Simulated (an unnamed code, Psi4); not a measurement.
# GeCl2F2: results and run times by method

GeCl2F2 (SMILES [F][Ge]([F])([Cl])[Cl]) has 5 atoms, and is taken here as neutral and with spin multiplicity 1. A run at the CCSD(T)/def2-TZVPP level (194 basis functions) finished in 26 s in the unnamed code, on 4 threads of an Arm Neoverse V2.

Neighbour distances: Ge–Cl 2.10 Å, Ge–F 1.70 Å. Single points, computed with the unnamed code. Each run used 4 threads of an Arm Neoverse V2.

| Method | Basis | Energy (hartree) | Correlation energy (hartree) | HOMO–LUMO gap (eV) | Dipole (D) | Wall time | Notes |
| --- | --- | --- | --- | --- | --- | --- | --- |
| LDA | def2-TZVPP (194 functions) | −3189.99216 | – | 5.51 | – | 0.80 s |  |
| revPBE-D4 | def2-TZVPP (194 functions) | −3196.98665 | – | 5.78 | – | 1.3 s |  |
| B97M-V | def2-TZVPP (194 functions) | −3196.68090 | – | 6.57 | – | 4.5 s |  |
| r²SCAN-D4 | def2-TZVPP (194 functions) | −3197.23298 | – | 6.40 | 1.16 | 3.2 s | also forces |
| HSE06-D4 | def2-TZVPP (194 functions) | −3196.60686 | – | 7.47 | – | 2.4 s |  |
| PBE0-D4 | def2-TZVPP (194 functions) | −3196.62920 | – | 8.25 | – | 2.4 s |  |
| r²SCAN0-D4 | def2-TZVPP (194 functions) | −3197.17894 | – | 8.69 | – | 3.8 s |  |
| B2PLYP | def2-TZVPP (194 functions) | −3196.65156 | – | – | – | 3.5 s | 21 frozen orbitals |
| MP2 | def2-QZVPP (343 functions) | −3195.07774 | −1.46284 | – | – | 9.5 s | 21 frozen orbitals |
| RPA@PBE | def2-TZVPP (194 functions) | −3195.15035 | −1.69643 | – | – | 2.7 s | 21 frozen orbitals |
| CCSD(T) | def2-TZVPP (194 functions) | −3194.71401 | −1.17650 | – | – | 26 s | 21 frozen orbitals |

On like hardware and at like settings, B2PLYP/def2-TZVPP took about 2.7 times as long as revPBE-D4/def2-TZVPP, RPA@PBE/def2-TZVPP about 2.1 times and CCSD(T)/def2-TZVPP about 20 times. No ratio to revPBE-D4/def2-TZVPP is drawn for r²SCAN-D4/def2-TZVPP or MP2/def2-QZVPP, since the runs differ in settings.

Neighbour distances: Ge–Cl 2.10 Å, Ge–F 1.70 Å. Single points, run with Psi4 1.11. Settings: density fitting. Each run used 2 threads of an Intel Xeon 6975P-C (Granite Rapids).

| Method | Basis | Energy (hartree) | Correlation energy (hartree) | HOMO–LUMO gap (eV) | Dipole (D) | Notes |
| --- | --- | --- | --- | --- | --- | --- |
| PBE-D4 | def2-TZVPP (194 functions) | −3196.50584 | – | 5.71 | 1.13 |  |
| r²SCAN-D4 | def2-TZVPP (194 functions) | −3197.23274 | – | 6.40 | 1.15 |  |
| B3LYP-D4 | def2-TZVPP (194 functions) | −3197.45455 | – | 7.60 | 1.24 |  |
| MP2 | def2-QZVPP (343 functions) | −3195.07720 | −1.46244 | – | – | 21 frozen orbitals; density fitting for correlation |
| CCSD(T) | def2-TZVPP (194 functions) | −3194.71518 | −1.17778 | – | – | 21 frozen orbitals; density fitting for correlation |

No ratio to PBE-D4/def2-TZVPP is drawn for the higher levels, since the runs differ in settings.

The CCSD(T)/def2-TZVPP (unnamed code) run was launched with `dft run in.yaml --threads 4 --pin off --events-out ev --progress --plain --max-ram 10444MiB`.

Each time is the wall time of a single run on a shared host, where other jobs can slow it. The unnamed code was a development build of December 2026, and later builds may differ in speed. Unless noted, its times include a search for a lower state from other starts. Results belong to these settings; their convergence is not shown here.
